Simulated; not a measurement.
# What HF and r²SCAN cost for CClF2Si

CClF2Si (SMILES FC(F)=[Si+]Cl) has 5 atoms, and is taken here with a charge of +1 and with spin multiplicity 1. A run at the r²SCAN-D4/def2-SVP level (78 basis functions) needed 0.94 s, on 1 thread of an Intel Xeon 6975P-C (Granite Rapids). Every run below took under ten seconds.

Neighbour distances: Si–Cl 1.92 Å, Si–C 1.88 Å, C–F 1.30 Å. Single points, computed with an electronic-structure code. Each one ran with 1 thread of an Intel Xeon 6975P-C (Granite Rapids).
- r²SCAN-D4 (def2-SVP, 78 functions; no search from other starts): 0.94 s; energy −986.52195 hartree, HOMO–LUMO gap 2.43 eV
- HF (STO-3G, 33 functions): 0.14 s; energy −973.38569 hartree

No cost ratio is given, since the runs differ in settings.

The r²SCAN-D4/def2-SVP run was launched with `dft run input.yaml --threads 1 --pin off --max-ram 2610MiB --events-out events.jsonl --progress --plain --runs-dir runs`.

Times are wall-clock times, each measured once on a shared host, where other jobs can slow it. The program was a development build of December 2026, and later builds may differ in speed. Unless noted, its times include a search for a lower state from other starts. Results belong to these settings; their convergence is not shown here.
